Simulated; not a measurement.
# Timings for C4H7FGe: r²SCAN, CCSD(T) and more

C4H7FGe (SMILES C=C(F)[C](=C)[GeH3]) has 13 atoms, and is taken here as neutral and with spin multiplicity 1. A run at the CCSD(T)/def2-SVP level (137 basis functions) took 1.7 min, on 2 threads of an AMD EPYC (Zen 3).

Neighbour distances include: Ge–C 1.95 Å, C–F 1.34 Å, C–C 1.34 to 1.46 Å, Ge–H 1.54 Å. Single points, computed with an electronic-structure code. Hardware for each run: 2 threads of an AMD EPYC (Zen 3).
- MP2 (def2-TZVPP, 301 functions; 14 frozen orbitals): 34 s; energy −2331.55095 hartree, correlation energy −1.15112 hartree
- CCSD(T) (def2-SVP, 137 functions; 14 frozen orbitals): 1.7 min; energy −2330.86488 hartree, correlation energy −1.02611 hartree

No cost ratio is given, since the runs differ in settings.

Another geometry was used too. Neighbour distances include: Ge–C 1.96 Å, C–F 1.36 Å, C–C 1.33 to 1.45 Å, Ge–H 1.49 Å. Single point, run with an electronic-structure code. Settings: def2-SVP (137 functions); no search from other starts. r²SCAN-D4 took 5.7 s on 2 threads of an AMD EPYC (Zen 3). Result: energy −2332.82831 hartree, HOMO–LUMO gap 4.28 eV.

The CCSD(T)/def2-SVP run was launched with `dft run input.yaml --threads 2 --pin off --max-ram 5220MiB --events-out events.jsonl --progress --plain --runs-dir runs`.

Each time is the wall time of a single run on a shared host, where other jobs can slow it. The program was a development build of December 2026, and later builds may differ in speed. Unless noted, its times include a search for a lower state from other starts. The results hold for the settings shown, and need not be converged.
